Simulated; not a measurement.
# Timings for Rb2PdF6: PBEsol and r²SCAN

The system is a crystal of composition Rb2PdF6. A relaxation of cell and atoms at the r²SCAN+rVV10 level (9 atoms, 6×6×6 k mesh) took 49 s, on 4 threads of an Intel Xeon Platinum 8375C (Ice Lake). Every run below took under a minute.

Starting cell: 9 atoms, space group P-31m, edges of 6.279, 6.279 and 4.965 Å, angles of 90°, 90° and 120°, 18.84 Å³ per atom. Relaxation of cell and atoms, computed with an electronic-structure code. Further output: fields on a grid. Settings: plane waves to 500 eV with PAW; a 6×6×6 k mesh; no spin polarisation. r²SCAN+rVV10 took 49 s on 4 threads of an Intel Xeon Platinum 8375C (Ice Lake). Result: relaxed volume 18.48 Å³/atom, gap 2.78 eV.

Starting cell: 9 atoms, space group P-31m, edges of 5.730, 5.730 and 5.377 Å, angles of 90°, 90° and 120°, 16.98 Å³ per atom. Relaxation of cell and atoms, run with an electronic-structure code. Settings: plane waves to 420 eV with PAW; a 6×6×4 k mesh; no spin polarisation. PBEsol took 30 s on 4 threads of an Intel Xeon Platinum 8375C (Ice Lake). Result: relaxed volume 18.84 Å³/atom, gap 2.25 eV.

The r²SCAN+rVV10 run was launched with `dft run input.yaml --threads 4 --pin off --max-ram 4608MiB --backend cpu --events-out ev --progress --plain --runs-dir out`.

Each time is the wall time of a single run on a shared host, where other jobs can slow it. The program was a development build of December 2026, and later builds may differ in speed. Gaps are read on the k mesh, which can miss the band edges. Results belong to these settings; their convergence is not shown here.
